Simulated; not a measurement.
# The cost of calculations on Mg3Si

Mg3Si has 4 atoms, and is taken here with a charge of +1 and with spin multiplicity 2. A run at the CCSD(T)/def2-TZVPP level (138 basis functions) took 1.9 min, on 4 threads of an Intel Xeon at 2.5 GHz, building on an earlier run. Every run below took under five minutes.

Neighbour distances: Mg–Si 2.42 to 2.55 Å, Mg–Mg 3.16 to 3.49 Å. Single points, run with an electronic-structure code. Settings: unrestricted; no search from other starts; started from an earlier run. Each one ran with 4 threads of an Intel Xeon at 2.5 GHz.
- PBE-D4 (def2-TZVP, 133 functions): 7.5 s; energy −888.95602 hartree
- r²SCAN-D4 (def2-TZVP, 133 functions): 13 s; energy −889.34873 hartree
- PBE0-D4 (def2-TZVP, 133 functions): 6.0 s; energy −889.02594 hartree
- CCSD(T) (def2-TZVPP, 138 functions; 8 frozen orbitals): 1.9 min; energy −888.21994 hartree, correlation energy −0.69938 hartree

No ratio to PBE-D4/def2-TZVP is drawn for r²SCAN-D4/def2-TZVP, PBE0-D4/def2-TZVP or CCSD(T)/def2-TZVPP, because of different settings or a start from an earlier run. ⟨S²⟩ of the unrestricted determinant reaches 2.10, against 0.75 for a pure spin state. The T1 diagnostic reaches 0.056, so coupled cluster is less dependable here than usual.

The CCSD(T)/def2-TZVPP run was launched with `dft run in.yaml --threads 4 --pin off --events-out ev --progress --plain --max-ram 3916MiB`.

Times are wall-clock times, each measured once on a host shared with other jobs, which makes it rough. The times of the program are those of a development build of December 2026. Results belong to these settings; their convergence is not shown here.
